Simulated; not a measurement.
C7H4: results and run times by method

C7H4 (SMILES C#CC#CC=C=C) has 11 atoms, and is taken here as neutral and with spin multiplicity 1. A run at the CCSD(T)/def2-SVP level (118 basis functions) needed 19 s, on 2 threads of an Intel Xeon at 2.7 GHz.

Neighbour distances at the start: C–C 1.23 to 1.42 Å, C–H 1.08 to 1.11 Å. Geometry optimisations, computed with an electronic-structure code.

Method     Basis                       Energy (hartree)  Dipole (D)  Wall time  Hardware
PBE-D4     def2-SVP (118 functions)    −268.42686        1.19        6.4 s      4 threads, Arm Neoverse V1
r²SCAN-D4  def2-TZVPP (273 functions)  −268.89624        1.31        68 s       4 threads, Intel Xeon Platinum 8259CL (Cascade Lake)
HF         6-31G* (113 functions)      −267.21501        1.16        12 s       4 threads, Arm Neoverse V1
B3LYP-D4   def2-TZVPP (273 functions)  −269.08166        1.24        87 s       4 threads, Intel Xeon Platinum 8259CL (Cascade Lake)
PBE0-D4    def2-TZVPP (273 functions)  −268.72590        1.27        80 s       4 threads, Arm Neoverse V1

No ratio to PBE-D4/def2-SVP is drawn for r²SCAN-D4/def2-TZVPP, B3LYP-D4/def2-TZVPP or PBE0-D4/def2-TZVPP, since the runs differ in hardware or settings.

Another geometry was used too. Neighbour distances: C–C 1.22 to 1.42 Å, C–H 1.07 to 1.10 Å. Single points, computed with an electronic-structure code. Hardware for each run: 2 threads of an Intel Xeon at 2.7 GHz.

Method   Basis                       Energy (hartree)  Correlation energy (hartree)  Wall time  Notes
MP2      def2-TZVPP (273 functions)  −268.36814        −1.05927                      14 s       7 frozen orbitals
CCSD(T)  def2-SVP (118 functions)    −267.97342        −0.96177                      19 s       7 frozen orbitals

No ratio is drawn from the two times, since the runs differ in settings.

The CCSD(T)/def2-SVP run was launched with:
    dft run input.yaml --threads 2 --pin off --max-ram 4350MiB --events-out events.jsonl --progress --plain --runs-dir runs

Times are wall-clock times, each measured once on a host shared with other jobs, which makes it rough. The program was a development build of December 2026, and later builds may differ in speed. Unless noted, its times include a search for a lower state from other starts. Results belong to these settings; their convergence is not shown here.
